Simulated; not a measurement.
# What r²SCAN and CCSD(T) cost for C2HFMg2

C2HFMg2 has 6 atoms, and is taken here as neutral and with spin multiplicity 1. A run at the CCSD(T)/def2-TZVP level (163 basis functions) took 2.6 min, on 1 thread of an Arm Neoverse V1.

Neighbour distances include: Mg–Mg 2.94 Å, Mg–F 1.86 to 1.99 Å, Mg–C 2.03 Å, C–C 1.22 Å. Single points, run with an electronic-structure code. Hardware for each run: 1 thread of an Arm Neoverse V1.
- PBE0 (def2-TZVPD, 193 functions; also forces): 11 s; energy −576.49586 hartree, HOMO–LUMO gap 3.21 eV, dipole 1.50 D
- CCSD(T) (def2-TZVP, 163 functions; 5 frozen orbitals): 2.6 min; energy −576.06670 hartree, correlation energy −0.99794 hartree

No ratio is drawn from the two times, since the runs differ in settings.

Another geometry was used too. Neighbour distances include: Mg–Mg 2.53 Å, Mg–F 1.84 to 1.92 Å, Mg–C 2.04 Å, C–C 1.21 Å. Single point, run with an electronic-structure code. Settings: def2-SVP (83 functions); no search from other starts. r²SCAN-D4 took 2.9 s on 1 thread of an Arm Neoverse V1. Result: energy −576.39425 hartree.

The CCSD(T)/def2-TZVP run was launched with `dft run input.yaml --threads 1 --pin off --max-ram 2610MiB --events-out events.jsonl --progress --plain --runs-dir runs`.

Each time is the wall time of a single run on a host shared with other jobs, which makes it rough. The times of the program are those of a development build of December 2026. Unless noted, its times include a search for a lower state from other starts. Results belong to these settings; their convergence is not shown here.
